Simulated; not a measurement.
# CHBSb at 2 levels of theory: results, times and hardware

CHBSb (SMILES [CH+]=[B-]=[Sb]) has 4 atoms, and is taken here as neutral and with spin multiplicity 2. A run at the r²SCAN-D4/def2-SVP level (59 basis functions) finished in 83 s, on 1 thread of an AMD EPYC (Zen 3). Every run below took under five minutes.

Neighbour distances: B–Sb 2.06 Å, B–C 1.34 Å, C–H 1.06 Å. Single points, computed with an electronic-structure code. Settings: unrestricted. Hardware for each run: 1 thread of an AMD EPYC (Zen 3).

| Method | Basis | Energy (hartree) | Wall time | Notes |
| --- | --- | --- | --- | --- |
| r²SCAN-D4 | def2-SVP (59 functions) | −303.67503 | 83 s | no search from other starts; core potential |
| HF | STO-3G (38 functions) | −6313.59273 | 39 s |  |

No cost ratio is given, since the runs differ in settings. ⟨S²⟩ of the unrestricted determinant reaches 1.73, against 0.75 for a pure spin state.

The r²SCAN-D4/def2-SVP run was launched with `dft run input.yaml --threads 1 --pin off --max-ram 2610MiB --events-out events.jsonl --progress --plain --runs-dir runs`.

Each time is the wall time of a single run on a host shared with other jobs, which makes it rough. The program was a development build of December 2026, and later builds may differ in speed. Unless noted, its times include a search for a lower state from other starts. The results hold for the settings shown, and need not be converged.
